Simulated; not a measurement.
# CH4B2S at 2 levels of theory: results, times and hardware

CH4B2S has 8 atoms, and is taken here as neutral and with spin multiplicity 3, which need not be its ground state. A run at the ωB97X-V/pcseg-2 level (180 basis functions) finished in 25 s, on 2 threads of an Arm Neoverse V1. Every run below took under a minute.

Neighbour distances include: C–S 1.85 Å, B–S 1.82 to 2.12 Å, B–C 1.57 Å, B–B 1.63 Å. Single points, computed with an electronic-structure code. Settings: unrestricted. Hardware for each run: 2 threads of an Arm Neoverse V1.

| Method | Basis | Energy (hartree) | Dipole (D) | Wall time | Notes |
| --- | --- | --- | --- | --- | --- |
| r²SCAN0 | def2-SVPD (119 functions) | −487.97278 | 1.81 | 9.5 s | also forces |
| ωB97X-V | pcseg-2 (180 functions) | −488.20742 | – | 25 s |  |

No ratio is drawn from the two times, since the runs differ in settings.

The ωB97X-V/pcseg-2 run was launched with `dft run in.yaml --threads 2 --pin off --events-out ev --progress --plain --max-ram 4352MiB`.

Times are wall-clock times, each measured once on a shared host, where other jobs can slow it. The program was a development build of December 2026, and later builds may differ in speed. Unless noted, its times include a search for a lower state from other starts. Results belong to these settings; their convergence is not shown here.
